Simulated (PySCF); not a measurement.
# C5H6S at 2 levels of theory: results, times and hardware

C5H6S (SMILES C=C(C)C#CS) has 12 atoms, and is taken here as neutral and with spin multiplicity 1. A run at the M06-2X/def2-TZVP level (228 basis functions) needed 17 s in PySCF, on 1 thread of an Arm Neoverse V2. Every run below took under a minute.

Neighbour distances: C–S 1.68 Å, C–C 1.22 to 1.51 Å, S–H 1.35 Å, C–H 1.09 to 1.10 Å. Single points, run with PySCF 2.14.0 (with in-house routines). Settings: density fitting. Each one ran with 1 thread of an Arm Neoverse V2.
- LDA (6-31+G*, 124 functions): 7.3 s; energy −589.03773 hartree, HOMO–LUMO gap 3.71 eV, dipole 1.50 D
- M06-2X (def2-TZVP, 228 functions; continuum solvent, methanol): 17 s; energy −592.23075 hartree, HOMO–LUMO gap 7.53 eV, dipole 1.67 D

No cost ratio is given, since the runs differ in settings.

Each time is the wall time of a single run on a shared host, where other jobs can slow it. Results belong to these settings; their convergence is not shown here.
